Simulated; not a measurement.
# The cost of calculations on C2H3Ge

C2H3Ge (SMILES C=[C]=[GeH-]) has 6 atoms, and is taken here with a charge of −1 and with spin multiplicity 1. A run at the CCSD(T)/def2-SVPD level (102 basis functions) needed 31 s, on 1 thread of an AMD EPYC (Zen 3).

Neighbour distances: Ge–C 1.83 Å, C–C 1.33 Å, Ge–H 1.62 Å, C–H 1.11 Å. Single points, run with an electronic-structure code. Each run used 1 thread of an AMD EPYC (Zen 3).
- PBE0 (def2-TZVPD, 155 functions; also forces): 12 s; energy −2154.63017 hartree, HOMO–LUMO gap 4.40 eV
- MP2 (def2-TZVPPD, 179 functions; 11 frozen orbitals): 15 s; energy −2153.37477 hartree, correlation energy −0.58586 hartree
- CCSD(T) (def2-SVPD, 102 functions; 11 frozen orbitals): 31 s; energy −2153.00412 hartree, correlation energy −0.56484 hartree

No ratio to PBE0/def2-TZVPD is drawn for MP2/def2-TZVPPD or CCSD(T)/def2-SVPD, since the runs differ in settings.

The CCSD(T)/def2-SVPD run was launched with `dft run input.yaml --threads 1 --pin off --max-ram 2610MiB --events-out events.jsonl --progress --plain --runs-dir runs`.

Each time is the wall time of a single run on a shared host, where other jobs can slow it. The program was a development build of December 2026, and later builds may differ in speed. Unless noted, its times include a search for a lower state from other starts. Results belong to these settings; their convergence is not shown here.
